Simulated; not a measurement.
How long does HSE06 take for Al16N16F?

The system is a supercell of composition Al16N16F with a charge of −1 per cell. A run at the HSE06 level (33 atoms, 1×1×1 shifted k mesh) took 42 s, on one NVIDIA H100 GPU and 2 threads of an AMD EPYC 7R13 (Zen 3). Every run below took under a minute.

Cell: 33 atoms, edges of 6.260, 6.260 and 10.036 Å, angles of 90°, 90° and 120°, 10.32 Å³ per atom. Single points with forces, run with an electronic-structure code. Settings: no spin polarisation. Each one ran with one NVIDIA H100 GPU and 2 threads of an AMD EPYC 7R13 (Zen 3).

Method  Basis        k mesh         Gap (eV)  Largest force (eV/Å)  Wall time
LDA     PAW, 420 eV  1×1×1 shifted  5.43      0.173                 18 s
PBE     PAW, 420 eV  2×2×2 shifted  4.96      0.291                 24 s
r²SCAN  PAW, 500 eV  1×1×1 shifted  6.21      0.226                 17 s
HSE06   PAW, 420 eV  1×1×1 shifted  7.00      0.208                 42 s

No ratio to PBE is drawn for r²SCAN or HSE06, since the runs differ in settings. The gap is 1.57 eV wider with HSE06 than with LDA.

Each time is the wall time of a single run on a shared host, where other jobs can slow it. Other jobs may have used the GPU too. The program was a development build of December 2026, and later builds may differ in speed. Gaps lie between the cell's highest filled and lowest empty level on the k mesh. The 1×1×1 mesh is coarse, and a denser one would cost more. Results belong to these settings; their convergence is not shown here.
